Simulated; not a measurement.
# The cost of calculations on YbTl3

The system is a crystal of composition YbTl3. A run at the r²SCAN level (8 atoms, 6×6×6 k mesh) needed 97 s, on 1 thread of an Arm Neoverse V1. Every run below took under five minutes.

Cell: 8 atoms, space group P6_3/mmc, edges of 6.905, 6.905 and 5.554 Å, angles of 90°, 90° and 120°, 28.67 Å³ per atom. Single points with forces and stress, computed with an electronic-structure code. Settings: a 6×6×6 k mesh; no spin polarisation. Hardware for each run: 1 thread of an Arm Neoverse V1.
- PBE (plane waves to 420 eV with PAW; also bands on a path, DOS, Bader charges, populations and fields on a grid): 3.1 min; no gap, pressure 0.0 GPa, largest force 0.003 eV/Å
- r²SCAN (plane waves to 500 eV with PAW): 97 s; no gap, pressure −1.8 GPa, largest force 0.015 eV/Å

No ratio is drawn from the two times, since the runs differ in settings.

The r²SCAN run was launched with `dft run input.yaml --threads 1 --pin off --max-ram 2560MiB --backend cpu --events-out ev --progress --plain --runs-dir out`.

Times are wall-clock times, each measured once on a host shared with other jobs, which makes it rough. The times of the program are those of a development build of December 2026. Results belong to these settings; their convergence is not shown here.
